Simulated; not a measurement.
What PBE and RPA@HSE06 cost for As2Te2

As2Te2 has 4 atoms, and is taken here with a charge of −1 and with spin multiplicity 2. A run at the RPA@HSE06/def2-mTZVPP level (144 basis functions) needed 53 s, on 4 threads of an Arm Neoverse V1. Every run below took under a minute.

Neighbour distances: As–Te 2.65 Å, As–As 2.42 Å. Single points, computed with an electronic-structure code. Settings: unrestricted; core potential. Hardware for each run: 4 threads of an Arm Neoverse V1.

Method     Basis                        Energy (hartree)  Correlation energy (hartree)  Wall time  Notes
PBE-D4     def2-TZVPD (226 functions)   −5007.29470       –                             6.5 s      no search from other starts; started from an earlier run
r²SCAN-D4  def2-TZVPD (226 functions)   −5008.15084       –                             15 s       no search from other starts; started from an earlier run
PBE0-D4    def2-TZVPD (226 functions)   −5007.44421       –                             20 s       no search from other starts
RPA@HSE06  def2-mTZVPP (144 functions)  −5003.48676       −1.04254                      53 s       26 frozen orbitals

No ratio to PBE-D4/def2-TZVPD is drawn for r²SCAN-D4/def2-TZVPD, PBE0-D4/def2-TZVPD or RPA@HSE06/def2-mTZVPP, because of different settings or a start from an earlier run. The highest filled level lies above zero in at least one run, where the extra charge is then held only by the finite basis.

The RPA@HSE06/def2-mTZVPP run was launched with:
    dft run in.yaml --threads 4 --pin off --events-out ev --progress --plain --max-ram 4787MiB

Each time is the wall time of a single run on a host shared with other jobs, which makes it rough. The times of the program are those of a development build of December 2026. Unless noted, its times include a search for a lower state from other starts. Results belong to these settings; their convergence is not shown here.
